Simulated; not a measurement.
# How long does CCSD(T) take for C4H3FSe?

C4H3FSe (SMILES Fc1ccc[se]1) has 9 atoms, and is taken here as neutral and with spin multiplicity 1. A run at the CCSD(T)/def2-TZVPP level (245 basis functions) took 2.9 min, on 4 threads of an Intel Xeon Platinum 8375C (Ice Lake). Every run below took under five minutes.

Neighbour distances: C–Se 1.86 Å, C–F 1.32 Å, C–C 1.35 to 1.43 Å, C–H 1.08 Å. Single points, run with an electronic-structure code. Each run used 4 threads of an Intel Xeon Platinum 8375C (Ice Lake).

| Method | Basis | Energy (hartree) | Correlation energy (hartree) | HOMO–LUMO gap (eV) | Dipole (D) | Wall time | Notes |
| --- | --- | --- | --- | --- | --- | --- | --- |
| LDA | def2-TZVPP (245 functions) | −2650.23753 | – | 4.23 | – | 2.1 s |  |
| BLYP-D4 | def2-TZVPP (245 functions) | −2655.68345 | – | 4.22 | – | 2.9 s |  |
| B97M-V | def2-TZVPP (245 functions) | −2655.22863 | – | 4.63 | – | 11 s |  |
| r²SCAN-D4 | def2-TZVPP (245 functions) | −2655.55662 | – | 4.58 | 1.29 | 6.0 s | also forces |
| HSE06-D4 | def2-TZVPP (245 functions) | −2655.12957 | – | 5.41 | – | 4.2 s |  |
| PBE0-D4 | def2-TZVPP (245 functions) | −2655.13929 | – | 6.19 | – | 4.2 s |  |
| r²SCAN0-D4 | def2-TZVPP (245 functions) | −2655.51451 | – | 6.40 | – | 5.5 s |  |
| B2PLYP | def2-TZVPP (245 functions) | −2655.12760 | – | – | – | 7.5 s | 14 frozen orbitals |
| MP2 | def2-QZVPP (464 functions) | −2654.12809 | −1.51518 | – | – | 35 s | 14 frozen orbitals |
| RPA@PBE | def2-TZVPP (245 functions) | −2654.23829 | −1.75286 | – | – | 9.5 s | 14 frozen orbitals |
| CCSD(T) | def2-TZVPP (245 functions) | −2653.76906 | −1.21413 | – | – | 2.9 min | 14 frozen orbitals |

On like hardware and at like settings, B2PLYP/def2-TZVPP took about 3.6 times as long as LDA/def2-TZVPP, RPA@PBE/def2-TZVPP about 4.5 times and CCSD(T)/def2-TZVPP about 81 times. No ratio to LDA/def2-TZVPP is drawn for r²SCAN-D4/def2-TZVPP or MP2/def2-QZVPP, since the runs differ in settings.

The CCSD(T)/def2-TZVPP run was launched with `dft run in.yaml --threads 4 --pin off --events-out ev --progress --plain --max-ram 10444MiB`.

Times are wall-clock times, each measured once on a shared host, where other jobs can slow it. The program was a development build of December 2026, and later builds may differ in speed. Unless noted, its times include a search for a lower state from other starts. Results belong to these settings; their convergence is not shown here.
